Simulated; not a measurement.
# Timings for Y2HfO5: PBE, HSE06 and more

The system is a crystal of composition Y2HfO5. A run at the HSE06 level (16 atoms, 4×4×2 k mesh) needed 2.3 min, on one NVIDIA H100 GPU and 2 threads of an AMD EPYC 7R13 (Zen 3). Every run below took under five minutes.

Cell: 16 atoms, space group C2/c, edges of 6.497, 6.497 and 7.630 Å, angles of 111.3°, 111.3° and 49.9°, 14.11 Å³ per atom. Single points with forces, stress and bands on a path, run with an electronic-structure code. Settings: no spin polarisation. Each one ran with one NVIDIA H100 GPU and 2 threads of an AMD EPYC 7R13 (Zen 3).
- PBE (plane waves to 420 eV with PAW; 6×6×4 mesh): 28 s; gap 4.62 eV, pressure 3.0 GPa, largest force 0.174 eV/Å
- r²SCAN (plane waves to 500 eV with PAW; 6×6×4 mesh): 20 s; gap 5.16 eV, pressure 0.0 GPa, largest force 0.004 eV/Å
- HSE06 (plane waves to 420 eV with PAW; 4×4×2 mesh): 2.3 min; gap 6.25 eV, pressure −0.6 GPa, largest force 0.088 eV/Å
- PBE0 (plane waves to 420 eV with PAW; 4×4×2 mesh; also fields on a grid): 1.8 min; gap 7.00 eV, pressure −0.5 GPa, largest force 0.089 eV/Å

No ratio to PBE is drawn for r²SCAN, HSE06 or PBE0, since the runs differ in settings.

Starting cell: 16 atoms, space group C2/c, edges of 6.515, 6.515 and 7.690 Å, angles of 111°, 111° and 50.1°, 14.38 Å³ per atom. Relaxation of cell and atoms, computed with an electronic-structure code. Further output: fields on a grid. Settings: plane waves to 500 eV with PAW; a 6×6×4 k mesh; no spin polarisation. r²SCAN took 63 s on one NVIDIA H100 GPU and 2 threads of an AMD EPYC 7R13 (Zen 3). Result: relaxed volume 14.11 Å³/atom, gap 5.16 eV.

Each time is the wall time of a single run on a host shared with other jobs, which makes it rough. Other jobs may have used the GPU too. The program was a development build of December 2026, and later builds may differ in speed. Gaps are read on the k mesh, which can miss the band edges. Results belong to these settings; their convergence is not shown here.
